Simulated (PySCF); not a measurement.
# Timings for LaB2H8: ωB97X and CAM-B3LYP

LaB2H8 has 11 atoms, and is taken here as neutral and with spin multiplicity 1. A run at the CAM-B3LYP level (99 basis functions) took 7.4 s in PySCF, on 2 threads of an Arm Neoverse V1, building on an earlier run. Every run below took under ten seconds.

Neighbour distances: La–B 2.74 Å, La–H 2.54 to 2.55 Å, B–H 1.21 to 1.26 Å. Single points with forces, run with PySCF 2.14.0. Settings: La lcecp-0-SVP with ECP47, B def2-SVP, H def2-SVP (99 functions); density fitting; one f electron in the core, outside the multiplicity; started from an earlier run. Each one ran with 2 threads of an Arm Neoverse V1.

| Method | Energy (hartree) | HOMO–LUMO gap (eV) | Dipole (D) | Wall time |
| --- | --- | --- | --- | --- |
| CAM-B3LYP | −80.50156 | 8.21 | 1.14 | 7.4 s |
| ωB97X | −80.57582 | 10.35 | 1.15 | 7.2 s |

No ratio is drawn from the two times, because of a start from an earlier run.

The CAM-B3LYP run was launched with `OMP_NUM_THREADS=2 python run.py`.

Times are wall-clock times, each measured once on a shared host, where other jobs can slow it. The results hold for the settings shown, and need not be converged.
